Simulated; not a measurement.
How long does r²SCAN take for GaGeNH5?

GaGeNH5 (SMILES [Ga][NH2]->[GeH2].[H]) has 8 atoms, and is taken here as neutral and with spin multiplicity 2. A run at the r²SCAN-D4/def2-SVP level (103 basis functions) finished in 3.3 s, on 2 threads of an Intel Xeon Platinum 8488C (Sapphire Rapids). Every run below took under a minute.

Neighbour distances: Ge–N 2.02 Å, Ga–N 2.23 Å, Ge–H 1.66 to 1.67 Å, N–H 1.02 Å. No bond of normal length joins GaGeNH4 and H, which come within 1.49 Å. Single points, run with an electronic-structure code. Settings: unrestricted. Each run used 2 threads of an Intel Xeon Platinum 8488C (Sapphire Rapids).

Method     Basis                     Energy (hartree)  Wall time  Notes
r²SCAN-D4  def2-SVP (103 functions)  −4058.95649       3.3 s      no search from other starts
HF         STO-3G (46 functions)     −4009.23654       14 s

No cost ratio is given, since the runs differ in settings. ⟨S²⟩ of the unrestricted determinant reaches 1.61, against 0.75 for a pure spin state.

The r²SCAN-D4/def2-SVP run was launched with:
    dft run input.yaml --threads 2 --pin off --max-ram 4350MiB --events-out events.jsonl --progress --plain --runs-dir runs

Each time is the wall time of a single run on a shared host, where other jobs can slow it. The program was a development build of December 2026, and later builds may differ in speed. Unless noted, its times include a search for a lower state from other starts. Results belong to these settings; their convergence is not shown here.
